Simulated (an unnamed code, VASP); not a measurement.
# The cost of calculations on V2O5

The system is a periodic cell of composition V2O5. A run at the r²SCAN level (28 atoms, 3×4×3 k mesh) needed 2.2 min in the unnamed code, on 1 thread of an Intel Xeon Platinum 8488C (Sapphire Rapids).

Cell: 28 atoms, space group Pnma, edges of 7.796, 6.491 and 7.524 Å, angles of 90°, 13.60 Å³ per atom. Single points with forces, stress, populations and field gradients, run with the unnamed code. Settings: a 3×4×3 k mesh; no spin polarisation. Each run used 1 thread of an Intel Xeon Platinum 8488C (Sapphire Rapids).

| Method | Basis | Gap (eV) | Pressure (GPa) | Largest force (eV/Å) | Wall time |
| --- | --- | --- | --- | --- | --- |
| PBE | PAW, 420 eV | 1.72 | 2.2 | 0.489 | 53 s |
| r²SCAN | PAW, 500 eV | 1.98 | −2.5 | 1.006 | 2.2 min |

No cost ratio is given, since the runs differ in settings.

The cell is the same as above. Single point with forces, stress and field gradients, run with VASP 6.6.1. Settings: plane waves to 520 eV with PAW (O, V_sv); a 3×4×3 k mesh; no spin polarisation; r²SCAN on one NVIDIA H100 GPU and 1 MPI rank on an AMD EPYC 7R13 (Zen 3). Result: gap 1.98 eV, pressure −1.1 GPa, largest force 0.317 eV/Å.

The r²SCAN (unnamed code) run was launched with `dft run input.yaml --threads 1 --pin off --max-ram 2560MiB --backend cpu --events-out ev --progress --plain --runs-dir out`.

Times are wall-clock times, each measured once on a shared host, where other jobs can slow it. The unnamed code was a development build of December 2026, and later builds may differ in speed. Gaps are read on the k mesh, which can miss the band edges. Results belong to these settings; their convergence is not shown here.
